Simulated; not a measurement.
# Timings for Nb2O6: PBE, CCSD(T) and more

Nb2O6 has 8 atoms, and is taken here as neutral and with spin multiplicity 1. A run at the CCSD(T)/def2-SVP level (146 basis functions) took 27 s, on 4 threads of an Intel Xeon 6975P-C (Granite Rapids), building on an earlier run. Every run below took under a minute.

Neighbour distances: Nb–Nb 3.83 Å, Nb–O 1.72 to 1.95 Å, O–O 1.49 Å. Single points, run with an electronic-structure code. Settings: no search from other starts; core potential; started from an earlier run. Hardware for each run: 4 threads of an Intel Xeon 6975P-C (Granite Rapids).

| Method | Basis | Energy (hartree) | Correlation energy (hartree) | HOMO–LUMO gap (eV) | Dipole (D) | Wall time | Notes |
| --- | --- | --- | --- | --- | --- | --- | --- |
| PBE-D4 | def2-TZVP (266 functions) | −565.36517 | – | 1.66 | 6.11 | 2.1 s | also forces |
| r²SCAN-D4 | def2-TZVP (266 functions) | −565.59262 | – | 2.20 | – | 3.1 s |  |
| HF | def2-TZVP (266 functions) | −562.21594 | – | 10.62 | – | 2.3 s |  |
| CAM-B3LYP-D4 | def2-TZVP (266 functions) | −565.48058 | – | 6.20 | – | 3.5 s |  |
| HSE06-D4 | def2-TZVP (266 functions) | −565.19209 | – | 3.19 | – | 2.9 s |  |
| PBE0-D4 | def2-TZVP (266 functions) | −565.21169 | – | 3.96 | – | 2.9 s |  |
| MP2 | def2-TZVP (266 functions) | −564.50808 | −2.29213 | – | – | 3.5 s | 6 frozen orbitals |
| CCSD(T) | def2-SVP (146 functions) | −563.44949 | −1.83451 | – | – | 27 s | 6 frozen orbitals |

No ratio to PBE-D4/def2-TZVP is drawn for the higher levels, since the runs differ in settings.

The CCSD(T)/def2-SVP run was launched with `dft run in.yaml --threads 4 --pin off --events-out ev --progress --plain --max-ram 4787MiB`.

Each time is the wall time of a single run on a host shared with other jobs, which makes it rough. The program was a development build of December 2026, and later builds may differ in speed. The results hold for the settings shown, and need not be converged.
